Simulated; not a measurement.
The cost of calculations on CH6OSi2

CH6OSi2 has 10 atoms, and is taken here as neutral and with spin multiplicity 1. A run at the CCSD(T)/def2-TZVPP level (230 basis functions) took 44 s, on 2 threads of an Arm Neoverse V1.

Neighbour distances include: Si–Si 2.48 Å, Si–O 1.68 Å, Si–C 1.89 Å, Si–H 1.49 Å. Single points, run with an electronic-structure code. Hardware for each run: 2 threads of an Arm Neoverse V1.

Method     Basis                       Energy (hartree)  Correlation energy (hartree)  HOMO–LUMO gap (eV)  Dipole (D)  Wall time  Notes
LDA        def2-TZVPP (230 functions)  −692.80859        –                             5.60                –           1.9 s
BLYP-D4    def2-TZVPP (230 functions)  −696.03549        –                             5.78                –           3.2 s
B97M-V     def2-TZVPP (230 functions)  −695.90062        –                             6.33                –           15 s
r²SCAN-D4  def2-TZVPP (230 functions)  −695.95587        –                             6.41                1.62        8.0 s      also forces
HSE06-D4   def2-TZVPP (230 functions)  −695.67801        –                             7.06                –           5.5 s
PBE0-D4    def2-TZVPP (230 functions)  −695.69776        –                             7.84                –           4.7 s
ωB97X-V    def2-TZVPP (230 functions)  −695.94215        –                             12.17               –           13 s
PBE-QIDH   def2-TZVPP (230 functions)  −695.51013        –                             –                   –           8.0 s      12 frozen orbitals
MP2        def2-QZVPP (434 functions)  −694.96457        −0.69688                      –                   –           30 s       12 frozen orbitals
RPA@PBE    def2-TZVPP (230 functions)  −695.29645        −1.10884                      –                   –           7.0 s      12 frozen orbitals
CCSD(T)    def2-TZVPP (230 functions)  −694.95871        −0.71527                      –                   –           44 s       12 frozen orbitals

With matching settings and hardware, PBE-QIDH/def2-TZVPP took about 4.2 times as long as LDA/def2-TZVPP, RPA@PBE/def2-TZVPP about 3.7 times and CCSD(T)/def2-TZVPP about 23 times. No ratio to LDA/def2-TZVPP is drawn for r²SCAN-D4/def2-TZVPP or MP2/def2-QZVPP, since the runs differ in settings.

The CCSD(T)/def2-TZVPP run was launched with:
    dft run in.yaml --threads 2 --pin off --events-out ev --progress --plain --max-ram 4352MiB

Times are wall-clock times, each measured once on a host shared with other jobs, which makes it rough. The times of the program are those of a development build of December 2026. Unless noted, its times include a search for a lower state from other starts. The results hold for the settings shown, and need not be converged.
